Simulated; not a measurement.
# Ti5W at 3 levels of theory: results, times and hardware

The system is a periodic cell of composition Ti5W. A run at the r²SCAN level (12 atoms, 14×8×4 k mesh) took 5.9 min, on 4 threads of an Intel Xeon Platinum 8259CL (Cascade Lake). Every run below took under ten minutes.

Cell: 12 atoms, space group P-1, edges of 2.832, 5.413 and 13.632 Å, angles of 90.1°, 90.8° and 102.9°, 16.97 Å³ per atom. Single points with forces, stress, bands on a path, DOS and populations, computed with an electronic-structure code. Settings: a 14×8×4 k mesh; no spin polarisation. Each run used 4 threads of an Intel Xeon Platinum 8259CL (Cascade Lake).
- PBE (plane waves to 420 eV with PAW; also fields on a grid): 3.5 min; no gap, pressure 0.0 GPa, largest force 0.007 eV/Å
- PBEsol (plane waves to 420 eV with PAW; also fields on a grid): 3.4 min; no gap, pressure −5.1 GPa, largest force 0.120 eV/Å
- r²SCAN (plane waves to 500 eV with PAW): 5.9 min; no gap, pressure −1.2 GPa, largest force 0.123 eV/Å

No ratio to PBE is drawn for r²SCAN, since the runs differ in settings.

The r²SCAN run was launched with `dft run input.yaml --threads 4 --pin off --max-ram 8192MiB --backend cpu --events-out ev --progress --plain --runs-dir out`.

Each time is the wall time of a single run on a shared host, where other jobs can slow it. The times of the program are those of a development build of December 2026. The results hold for the settings shown, and need not be converged.
